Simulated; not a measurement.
# Ge5Si19O48 at 2 levels of theory: results, times and hardware

The system is a periodic cell of composition Ge5Si19O48. A run at the HSE06 level (72 atoms, 1×1×1 shifted k mesh) finished in 32 s, on one NVIDIA H100 GPU and 2 threads of an AMD EPYC 7R13 (Zen 3). Every run below took under a minute.

Cell: 72 atoms, space group P1, edges of 9.917, 9.918 and 10.959 Å, angles of 90°, 90° and 120°, 12.97 Å³ per atom. Single point with forces, populations, fields on a grid and analysis of states, computed with an electronic-structure code. Settings: plane waves to 420 eV with PAW; a 1×1×1 shifted k mesh; no spin polarisation; symmetry off. HSE06 took 32 s on one NVIDIA H100 GPU and 2 threads of an AMD EPYC 7R13 (Zen 3). Result: gap 7.24 eV, largest force 0.447 eV/Å.

Starting cell: 72 atoms, space group P1, edges of 9.917, 9.917 and 10.979 Å, angles of 90°, 90° and 120°, 12.99 Å³ per atom. Relaxation of the atoms and part of the cell, computed with an electronic-structure code. Further output: populations. Settings: plane waves to 420 eV with PAW; a 1×1×1 shifted k mesh; no spin polarisation; symmetry off. PBEsol took 13 s on one NVIDIA H100 GPU and 2 threads of an AMD EPYC 7R13 (Zen 3). Result: relaxed volume 12.97 Å³/atom, gap 5.19 eV.

The HSE06 run was launched with `dft run in.yaml --threads 2 --pin off --max-ram 20900MiB --runs-dir r --events-out ev --progress --plain --backend cuda --devices 0, --max-vram 18GiB`.

Each time is the wall time of a single run on a shared host, where other jobs can slow it. Other jobs may have used the GPU too. The times of the program are those of a development build of December 2026. Gaps are read on the k mesh, which can miss the band edges. The 1×1×1 mesh is coarse, and a denser one would cost more. Results belong to these settings; their convergence is not shown here.
